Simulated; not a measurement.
# How long does PBE0 take for C6H6Mg?

C6H6Mg (SMILES [Mg+].c1ccccc1) has 13 atoms, and is taken here with a charge of +1 and with spin multiplicity 2. A geometry optimisation at the PBE0-D4/def2-TZVP level (254 basis functions) finished in 97 s, on 4 threads of an Arm Neoverse N1. Every run below took under five minutes.

Neighbour distances at the start: C–C 1.41 Å, C–H 1.10 Å. No bond of normal length joins Mg and C6H6, which come within 2.74 Å. Geometry optimisation, run with an electronic-structure code. Settings: def2-TZVP (254 functions); unrestricted. PBE0-D4 took 97 s on 4 threads of an Arm Neoverse N1. Result: energy −431.79846 hartree.

Neighbour distances at the start: C–C 1.40 Å, C–H 1.09 Å. No bond of normal length joins Mg and C6H6, which come within 2.85 Å. Geometry optimisation, computed with an electronic-structure code. Settings: def2-SVP (132 functions); unrestricted. PBE-D4 took 15 s on 4 threads of an Intel Xeon 6975P-C (Granite Rapids). Result: energy −431.43657 hartree.

The PBE0-D4/def2-TZVP run was launched with `dft run input.yaml --threads 4 --pin off --max-ram 10240MiB --backend cpu --events-out ev --progress --plain --runs-dir out`.

Each time is the wall time of a single run on a shared host, where other jobs can slow it. The program was a development build of December 2026, and later builds may differ in speed. Unless noted, its times include a search for a lower state from other starts. The results hold for the settings shown, and need not be converged.
